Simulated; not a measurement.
How long does CCSD(T) take for CH7BF2Si?

CH7BF2Si has 12 atoms, and is taken here as neutral and with spin multiplicity 1. A run at the CCSD(T)/def2-TZVPP level (264 basis functions) finished in 95 s, on 8 threads of an AMD EPYC 7R43 (Zen 3).

Neighbour distances: B–Si 2.03 Å, B–F 1.32 Å, Si–H 1.49 Å, C–H 1.09 Å. No bond of normal length joins BSiH3F2 and CH4, which come within 2.98 Å. The geometry need not be a minimum. Single points, run with an electronic-structure code. Hardware for each run: 8 threads of an AMD EPYC 7R43 (Zen 3).

Method     Basis                       Energy (hartree)  Correlation energy (hartree)  HOMO–LUMO gap (eV)  Wall time  Notes
LDA        def2-TZVPP (264 functions)  −553.42956        –                             –                   0.85 s
PBE-D4     def2-TZVPP (264 functions)  −556.12768        –                             –                   1.2 s
B97M-V     def2-TZVPP (264 functions)  −556.44080        –                             –                   4.1 s
r²SCAN-D4  def2-TZVPP (264 functions)  −556.42088        –                             –                   2.0 s
HF         STO-3G (36 functions)       −547.63313        –                             –                   0.15 s
B3LYP-D4   def2-TZVPP (264 functions)  −556.62339        –                             –                   1.5 s
PBE0-D4    def2-TZVPP (264 functions)  −556.17397        –                             8.01                1.6 s
ωB97M-V    def2-TZVPP (264 functions)  −556.45167        –                             –                   4.0 s
B2PLYP     def2-TZVPP (264 functions)  −556.28099        –                             –                   3.0 s      9 frozen orbitals
MP2        def2-QZVPP (508 functions)  −555.69098        −0.99256                      –                   13 s       9 frozen orbitals
RPA@PBE    def2-TZVPP (264 functions)  −556.13244        −1.51913                      –                   3.1 s      9 frozen orbitals
CCSD(T)    def2-TZVPP (264 functions)  −555.67166        −0.99455                      –                   95 s       9 frozen orbitals

With matching settings and hardware, B2PLYP/def2-TZVPP took about 2.5 times as long as PBE-D4/def2-TZVPP, RPA@PBE/def2-TZVPP about 2.6 times and CCSD(T)/def2-TZVPP about 79 times. No ratio to PBE-D4/def2-TZVPP is drawn for MP2/def2-QZVPP, since the runs differ in settings.

The CCSD(T)/def2-TZVPP run was launched with:
    dft run in.yaml --threads 8 --pin off --events-out ev --progress --plain --max-ram 19148MiB

Times are wall-clock times, each measured once on a host shared with other jobs, which makes it rough. The times of the program are those of a development build of December 2026. Unless noted, its times include a search for a lower state from other starts. The results hold for the settings shown, and need not be converged.
